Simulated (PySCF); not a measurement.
# The cost of calculations on DyNH6O3

DyNH6O3 has 11 atoms, and is taken here with a charge of −1 and with spin multiplicity 1. A run at the r²SCAN level (117 basis functions) needed 14 s in PySCF, on 2 threads of an Intel Xeon Platinum 8488C (Sapphire Rapids), building on an earlier run. Every run below took under a minute.

Neighbour distances: Dy–O 2.26 Å, Dy–N 2.70 Å, O–H 0.96 Å, N–H 1.02 Å. Single points with forces, computed with PySCF 2.14.0. Settings: Dy lcecp-0-SVP with ECP56, O def2-SVP, H def2-SVP, N def2-SVP (117 functions); density fitting; 10 f electrons in the core, outside the multiplicity; started from an earlier run. Each one ran with 2 threads of an Intel Xeon Platinum 8488C (Sapphire Rapids).

| Method | Energy (hartree) | HOMO–LUMO gap (eV) | Wall time |
| --- | --- | --- | --- |
| M06-L | −314.87331 | 3.42 | 15 s |
| r²SCAN | −314.76711 | 3.36 | 14 s |

No cost ratio is given, because of a start from an earlier run. The highest filled level lies above zero in at least one run, where the extra charge is then held only by the finite basis.

The r²SCAN run was launched with `OMP_NUM_THREADS=2 python run.py`.

Times are wall-clock times, each measured once on a shared host, where other jobs can slow it. Results belong to these settings; their convergence is not shown here.
